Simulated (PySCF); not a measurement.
C5H5NS: results and run times by method

C5H5NS (SMILES S=c1cccc[nH]1) has 12 atoms, and is taken here as neutral and with spin multiplicity 1. A run at the HSE06/def2-TZVP level (253 basis functions) finished in 38 s in PySCF, on 1 thread of an Arm Neoverse V1.

Neighbour distances include: C–S 1.66 Å, C–N 1.35 to 1.38 Å, C–C 1.37 to 1.44 Å, N–H 1.02 Å. Single points, run with PySCF 2.14.0 (with in-house routines). Settings: def2-TZVP (253 functions); density fitting.

Method       Energy (hartree)  HOMO–LUMO gap (eV)  Dipole (D)  Wall time  Hardware
LDA          −643.02431        2.25                5.13        31 s       1 thread, Arm Neoverse V1
BLYP-D3(BJ)  −646.51860        2.29                5.14        36 s       1 thread, Arm Neoverse V1
M06-L        −646.54187        2.64                5.38        81 s       1 thread, Arm Neoverse N1
HF           −644.32246        9.58                6.19        6.3 s      1 thread, Arm Neoverse V1
BHandHLYP    −646.42530        5.95                5.68        14 s       1 thread, Arm Neoverse V1
HSE06        −646.19057        3.48                5.43        38 s       1 thread, Arm Neoverse V1
PBE0-D3(BJ)  −646.16271        4.24                5.45        16 s       1 thread, Arm Neoverse V1

On like hardware and at like settings, PBE0-D3(BJ) took about 0.50 times as long as LDA. A ratio under one can come from fewer iterations or a quieter host. No ratio to LDA is drawn for M06-L or BHandHLYP, because of different hardware or settings or possibly different loads on the hosts.

Each time is the wall time of a single run on a host shared with other jobs, which makes it rough. Results belong to these settings; their convergence is not shown here.
